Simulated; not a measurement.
# Timings for Ti2P: PBE and r²SCAN

The system is a crystal of composition Ti2P. A relaxation of cell and atoms at the r²SCAN level (9 atoms, 6×6×10 k mesh) took 99 s, on 4 threads of an Intel Xeon at 2.5 GHz (Skylake/Cascade Lake).

Starting cell: 9 atoms, space group P-62m, edges of 6.605, 6.605 and 3.506 Å, angles of 90°, 90° and 120°, 14.72 Å³ per atom. Relaxations of cell and atoms, computed with an electronic-structure code. Settings: a 6×6×10 k mesh; no spin polarisation.

| Method | Basis | Relaxed volume (Å³/atom) | Gap (eV) | Wall time | Hardware |
| --- | --- | --- | --- | --- | --- |
| PBE | PAW, 420 eV | 14.80 | none | 2.3 min | 1 thread, Arm Neoverse V1 |
| r²SCAN | PAW, 500 eV | 14.68 | none | 99 s | 4 threads, Intel Xeon at 2.5 GHz (Skylake/Cascade Lake) |

No ratio is drawn from the two times, since the runs differ in hardware and settings.

The r²SCAN run was launched with `dft run input.yaml --threads 4 --pin off --max-ram 8192MiB --backend cpu --events-out ev --progress --plain --runs-dir out`.

Each time is the wall time of a single run on a host shared with other jobs, which makes it rough. The program was a development build of December 2026, and later builds may differ in speed. The results hold for the settings shown, and need not be converged.
